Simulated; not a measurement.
# Cu6Se3 at 2 levels of theory: results, times and hardware

Cu6Se3 has 9 atoms, and is taken here as neutral and with spin multiplicity 1. A run at the PBE0-D4/def2-SVP level (282 basis functions) took 32 s, on 4 threads of an Arm Neoverse V2.

Neighbour distances: Cu–Se 2.36 to 2.37 Å, Cu–Cu 2.41 to 2.61 Å. Single points, computed with an electronic-structure code. Settings: def2-SVP (282 functions); no search from other starts. Each one ran with 4 threads of an Arm Neoverse V2.

| Method | Energy (hartree) | HOMO–LUMO gap (eV) | Wall time | Notes |
| --- | --- | --- | --- | --- |
| PBE-D4 | −17043.40941 | – | 41 s | started from an earlier run |
| PBE0-D4 | −17043.61177 | 1.47 | 32 s |  |

No ratio is drawn from the two times, since the runs differ in settings.

The PBE0-D4 run was launched with `dft run in.yaml --threads 4 --pin off --events-out ev --progress --plain --max-ram 6963MiB`.

Times are wall-clock times, each measured once on a shared host, where other jobs can slow it. The program was a development build of December 2026, and later builds may differ in speed. The results hold for the settings shown, and need not be converged.
